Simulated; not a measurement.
# Timings for CH4ClFO3W: r²SCAN and PBE0

CH4ClFO3W (SMILES C[O][W](=[O])([OH])([F])[Cl]) has 11 atoms, and is taken here as neutral and with spin multiplicity 3, which need not be its ground state. A run at the PBE0/def2-SVPD level (206 basis functions) finished in 70 s, on 2 threads of an Arm Neoverse V2.

Neighbour distances include: W–Cl 2.33 Å, W–F 1.88 Å, W–O 1.68 to 1.89 Å, C–O 1.39 Å. Single point, run with an electronic-structure code. Settings: def2-SVPD (206 functions); unrestricted; core potential. PBE0 took 70 s on 2 threads of an Arm Neoverse V2. Result: energy −892.46141 hartree.

Another geometry was used too. Neighbour distances include: W–Cl 2.28 Å, W–F 1.90 Å, W–O 1.68 to 1.85 Å, C–O 1.41 Å. Single point, computed with an electronic-structure code. Settings: def2-SVP (140 functions); unrestricted; no search from other starts; core potential. r²SCAN-D4 took 10 s on 2 threads of an Arm Neoverse V2. Result: energy −892.81268 hartree.

The PBE0/def2-SVPD run was launched with `dft run input.yaml --threads 2 --pin off --max-ram 6090MiB --events-out events.jsonl --progress --plain --runs-dir runs`.

Times are wall-clock times, each measured once on a host shared with other jobs, which makes it rough. The program was a development build of December 2026, and later builds may differ in speed. Unless noted, its times include a search for a lower state from other starts. The results hold for the settings shown, and need not be converged.
